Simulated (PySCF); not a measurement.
# The cost of calculations on C7H10OSSi

C7H10OSSi (SMILES CC1CS[SiH]1c1ccco1) has 20 atoms, and is taken here as neutral and with spin multiplicity 1. A run at the B3LYP/def2-SVP level (198 basis functions) took 15 s in PySCF, on 1 thread of an AMD EPYC 7B13 (Zen 3). Every run below took under a minute.

Neighbour distances include: Si–S 2.15 Å, C–S 1.84 Å, Si–C 1.86 to 1.92 Å, C–O 1.34 to 1.36 Å. Single points, computed with PySCF 2.14.0 (with in-house routines). Settings: density fitting. Hardware for each run: 1 thread of an AMD EPYC 7B13 (Zen 3).
- BLYP (cc-pVDZ, 198 functions; continuum solvent, methanol): 17 s; energy −1035.50878 hartree, HOMO–LUMO gap 4.10 eV, dipole 2.77 D
- B3LYP (def2-SVP, 198 functions): 15 s; energy −1035.22824 hartree, HOMO–LUMO gap 5.54 eV, dipole 2.08 D

No cost ratio is given, since the runs differ in settings.

Each time is the wall time of a single run on a host shared with other jobs, which makes it rough. Results belong to these settings; their convergence is not shown here.
